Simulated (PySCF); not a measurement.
C3H5S at 5 levels of theory: results, times and hardware

C3H5S (SMILES C=CC[S-]) has 9 atoms, and is taken here with a charge of −1 and with spin multiplicity 1. A run at the CCSD(T)/pcseg-1 level (85 basis functions) needed 31 s in PySCF, on 1 thread of an Intel Xeon at 2.7 GHz. Every run below took under a minute.

Neighbour distances: C–S 1.82 Å, C–C 1.33 to 1.48 Å, C–H 1.08 to 1.10 Å. Single points, computed with PySCF 2.14.0. Each run used 1 thread of an Intel Xeon at 2.7 GHz.

Method   Basis                    Energy (hartree)  Correlation energy (hartree)  HOMO–LUMO gap (eV)  Wall time  Notes
BP86     6-31G* (70 functions)    −515.52018        –                             2.79                48 s       also forces
HF       def2-SVP (85 functions)  −513.79127        –                             11.03               10 s       also forces
B3LYP    6-31G* (70 functions)    −515.50161        –                             4.43                38 s       also forces
PBE0     def2-SVP (85 functions)  −515.00238        –                             4.47                49 s       also forces
CCSD(T)  pcseg-1 (85 functions)   −514.56472        −0.60381                      –                   31 s       8 frozen orbitals

With matching settings and hardware, B3LYP/6-31G* took about 0.79 times as long as BP86/6-31G*. A ratio under one can come from fewer iterations or a quieter host. No ratio to BP86/6-31G* is drawn for PBE0/def2-SVP or CCSD(T)/pcseg-1, since the runs differ in settings. The highest filled level lies above zero in at least one run, where the extra charge is then held only by the finite basis.

The CCSD(T)/pcseg-1 run was launched with:
    OMP_NUM_THREADS=1 python run.py

Times are wall-clock times, each measured once on a host shared with other jobs, which makes it rough. The results hold for the settings shown, and need not be converged.
